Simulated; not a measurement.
# C2H8N2W at 3 levels of theory: results, times and hardware

C2H8N2W (SMILES [CH3][W]([CH3])(=[NH])=[NH]) has 13 atoms, and is taken here as neutral and with spin multiplicity 3, which need not be its ground state. A run at the CCSD(T)/def2-SVP level (128 basis functions) took 79 s, on 2 threads of an Intel Xeon 6975P-C (Granite Rapids). Every run below took under five minutes.

Neighbour distances: W–N 1.82 Å, W–C 2.13 Å, N–H 1.02 Å, C–H 1.10 to 1.11 Å. Single points, run with an electronic-structure code. Settings: unrestricted; core potential. Hardware for each run: 2 threads of an Intel Xeon 6975P-C (Granite Rapids).

| Method | Basis | Energy (hartree) | Correlation energy (hartree) | Wall time | Notes |
| --- | --- | --- | --- | --- | --- |
| MP2 | def2-TZVPP (292 functions) | −256.91592 | −1.21387 | 31 s | 4 frozen orbitals |
| CCSD(T) | def2-SVP (128 functions) | −256.47099 | −1.02135 | 79 s | 4 frozen orbitals |

No ratio is drawn from the two times, since the runs differ in settings. ⟨S²⟩ of the unrestricted determinant reaches 2.24, against 2.00 for a pure spin state.

Another geometry was used too. Neighbour distances: W–N 1.75 Å, W–C 2.12 Å, N–H 1.02 Å, C–H 1.10 Å. Single point, run with an electronic-structure code. Settings: def2-SVPD (179 functions); unrestricted; core potential. PBE0 took 18 s on 2 threads of an Intel Xeon 6975P-C (Granite Rapids). Result: energy −257.15301 hartree.

The CCSD(T)/def2-SVP run was launched with `dft run input.yaml --threads 2 --pin off --max-ram 6090MiB --events-out events.jsonl --progress --plain --runs-dir runs`.

Times are wall-clock times, each measured once on a shared host, where other jobs can slow it. The program was a development build of December 2026, and later builds may differ in speed. Unless noted, its times include a search for a lower state from other starts. The results hold for the settings shown, and need not be converged.
